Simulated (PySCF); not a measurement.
# The cost of calculations on CClF3Li

CClF3Li has 6 atoms, and is taken here with a charge of +1 and with spin multiplicity 1. A run at the PBE0-D3(BJ)/def2-TZVP level (175 basis functions) needed 6.4 s in PySCF, on 1 thread of an Intel Xeon Platinum 8259CL (Cascade Lake).

Neighbour distances: C–Cl 1.79 Å, Li–Cl 2.55 Å, C–F 1.29 to 1.38 Å, Li–F 1.94 Å. Single points, run with PySCF 2.14.0 (with in-house routines). Settings: def2-TZVP (175 functions); density fitting. Each one ran with 1 thread of an Intel Xeon Platinum 8259CL (Cascade Lake).
- r²SCAN-D3(BJ): 19 s; energy −805.13899 hartree, HOMO–LUMO gap 7.76 eV
- HF: 2.2 s; energy −803.10146 hartree, HOMO–LUMO gap 14.85 eV
- PBE0-D3(BJ): 6.4 s; energy −804.81739 hartree, HOMO–LUMO gap 9.69 eV

No ratio to r²SCAN-D3(BJ) is drawn for PBE0-D3(BJ), since the runs differ in settings.

Each time is the wall time of a single run on a host shared with other jobs, which makes it rough. Results belong to these settings; their convergence is not shown here.
